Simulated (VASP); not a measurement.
# AuCd15Se16 at 2 levels of theory: results, times and hardware

The system is a supercell of composition AuCd15Se16 with a charge of +1 per cell. A run at the r²SCAN level (32 atoms, 3×3×2 k mesh) needed 3.6 min in VASP, on one NVIDIA H100 GPU and 4 MPI ranks on an AMD EPYC 7R13 (Zen 3).

Cell: 32 atoms, edges of 8.600, 8.600 and 14.040 Å, angles of 90°, 90° and 120°, 28.10 Å³ per atom. Single points with forces and stress, run with VASP 6.6.1. Settings: a 3×3×2 k mesh; no spin polarisation.
- PBE (plane waves to 520 eV with PAW (Au, Cd, Se); also fields on a grid): 31 min with 1 MPI rank on an Intel Xeon; no gap, largest force 0.060 eV/Å
- r²SCAN (plane waves to 440 eV with PAW (Au, Cd, Se); also field gradients): 3.6 min on one NVIDIA H100 GPU and 4 MPI ranks on an AMD EPYC 7R13 (Zen 3); no gap, largest force 0.067 eV/Å

No cost ratio is given, since the runs differ in hardware and settings. The time of r²SCAN includes a first step with PBE, which took 96 s. A busy host probably lengthened the run of r²SCAN.

Each step of the r²SCAN run was launched with `mpirun -np 4 vasp_std > vasp.out`.

Each time is the wall time of a single run on a host shared with other jobs, which makes it rough. Other jobs may have used the GPU too. Results belong to these settings; their convergence is not shown here.
